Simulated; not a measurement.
# What PBE and CCSD(T) cost for Si2H4SF2

Si2H4SF2 has 9 atoms, and is taken here as neutral and with spin multiplicity 1. A run at the CCSD(T)/def2-TZVPP level (244 basis functions) finished in 2.3 min, on 4 threads of an Arm Neoverse V2. Every run below took under five minutes.

Neighbour distances: Si–S 1.99 Å, Si–Si 2.32 Å, Si–F 1.59 Å, Si–H 1.48 to 1.50 Å. No bond of normal length joins Si2H2SF2, H and H, which come within 0.78 Å. The geometry comes from a search for a transition state. Single points, computed with an electronic-structure code. Hardware for each run: 4 threads of an Arm Neoverse V2.

| Method | Basis | Energy (hartree) | Correlation energy (hartree) | HOMO–LUMO gap (eV) | Wall time | Notes |
| --- | --- | --- | --- | --- | --- | --- |
| BLYP-D4 | def2-TZVPP (244 functions) | −1179.46683 | – | – | 2.0 s |  |
| PBE-D4 | def2-TZVPP (244 functions) | −1178.82126 | – | – | 2.0 s |  |
| B97M-V | def2-TZVPP (244 functions) | −1179.15317 | – | – | 10 s |  |
| r²SCAN-D4 | def2-TZVPP (244 functions) | −1179.31653 | – | – | 4.8 s |  |
| HF | STO-3G (41 functions) | −1162.62221 | – | – | 0.15 s |  |
| B3LYP-D4 | def2-TZVPP (244 functions) | −1179.54673 | – | – | 2.9 s |  |
| PBE0-D4 | def2-TZVPP (244 functions) | −1178.90474 | – | 4.09 | 3.3 s |  |
| ωB97M-V | def2-TZVPP (244 functions) | −1179.35427 | – | – | 9.0 s |  |
| B2PLYP | def2-TZVPP (244 functions) | −1178.99725 | – | – | 5.5 s | 17 frozen orbitals |
| MP2 | def2-QZVPP (444 functions) | −1177.85376 | −1.01791 | – | 18 s | 17 frozen orbitals |
| RPA@PBE | def2-TZVPP (244 functions) | −1178.23257 | −1.51717 | – | 6.0 s | 17 frozen orbitals |
| CCSD(T) | def2-TZVPP (244 functions) | −1177.80481 | −1.00844 | – | 2.3 min | 17 frozen orbitals |

On like hardware and at like settings, B2PLYP/def2-TZVPP took about 2.7 times as long as PBE-D4/def2-TZVPP, RPA@PBE/def2-TZVPP about 2.9 times and CCSD(T)/def2-TZVPP about 69 times. No ratio to PBE-D4/def2-TZVPP is drawn for MP2/def2-QZVPP, since the runs differ in settings.

The CCSD(T)/def2-TZVPP run was launched with `dft run in.yaml --threads 4 --pin off --events-out ev --progress --plain --max-ram 9574MiB`.

Each time is the wall time of a single run on a host shared with other jobs, which makes it rough. The program was a development build of December 2026, and later builds may differ in speed. Unless noted, its times include a search for a lower state from other starts. The results hold for the settings shown, and need not be converged.
